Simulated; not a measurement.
# Timings for CH7OPSi: LDA, CCSD(T) and more

CH7OPSi (SMILES OC[SiH2]P) has 11 atoms, and is taken here as neutral and with spin multiplicity 1. A run at the CCSD(T)/def2-TZVPP level (244 basis functions) needed 45 s, on 4 threads of an Intel Xeon Platinum 8581C (Emerald Rapids). Every run below took under a minute.

Neighbour distances include: Si–P 2.26 Å, Si–C 1.90 Å, C–O 1.42 Å, P–H 1.42 Å. Single points, run with an electronic-structure code. Each one ran with 4 threads of an Intel Xeon Platinum 8581C (Emerald Rapids).

| Method | Basis | Energy (hartree) | Correlation energy (hartree) | HOMO–LUMO gap (eV) | Dipole (D) | Wall time | Notes |
| --- | --- | --- | --- | --- | --- | --- | --- |
| LDA | def2-TZVPP (244 functions) | −745.07244 | – | 5.24 | – | 0.90 s |  |
| revPBE-D4 | def2-TZVPP (244 functions) | −748.30706 | – | 5.37 | – | 1.1 s |  |
| B97M-V | def2-TZVPP (244 functions) | −748.25981 | – | 5.92 | – | 4.0 s |  |
| r²SCAN-D4 | def2-TZVPP (244 functions) | −748.32870 | – | 5.95 | 1.03 | 2.5 s | also forces |
| BHLYP-D4 | def2-TZVPP (244 functions) | −748.38563 | – | 9.47 | – | 1.8 s |  |
| HSE06-D4 | def2-TZVPP (244 functions) | −748.04763 | – | 6.80 | – | 2.0 s |  |
| PBE0-D4 | def2-TZVPP (244 functions) | −748.06796 | – | 7.58 | – | 1.8 s |  |
| PBE-QIDH | def2-TZVPP (244 functions) | −747.87253 | – | – | – | 3.1 s | 12 frozen orbitals |
| MP2 | def2-QZVPP (464 functions) | −747.31317 | −0.75442 | – | – | 13 s | 12 frozen orbitals |
| RPA@PBE | def2-TZVPP (244 functions) | −747.68958 | −1.21028 | – | – | 3.2 s | 12 frozen orbitals |
| CCSD(T) | def2-TZVPP (244 functions) | −747.31893 | −0.78459 | – | – | 45 s | 12 frozen orbitals |

On like hardware and at like settings, PBE-QIDH/def2-TZVPP took about 2.7 times as long as revPBE-D4/def2-TZVPP, RPA@PBE/def2-TZVPP about 2.8 times and CCSD(T)/def2-TZVPP about 39 times. No ratio to revPBE-D4/def2-TZVPP is drawn for r²SCAN-D4/def2-TZVPP or MP2/def2-QZVPP, since the runs differ in settings.

The CCSD(T)/def2-TZVPP run was launched with `dft run in.yaml --threads 4 --pin off --events-out ev --progress --plain --max-ram 10444MiB`.

Each time is the wall time of a single run on a host shared with other jobs, which makes it rough. The times of the program are those of a development build of December 2026. Unless noted, its times include a search for a lower state from other starts. The results hold for the settings shown, and need not be converged.
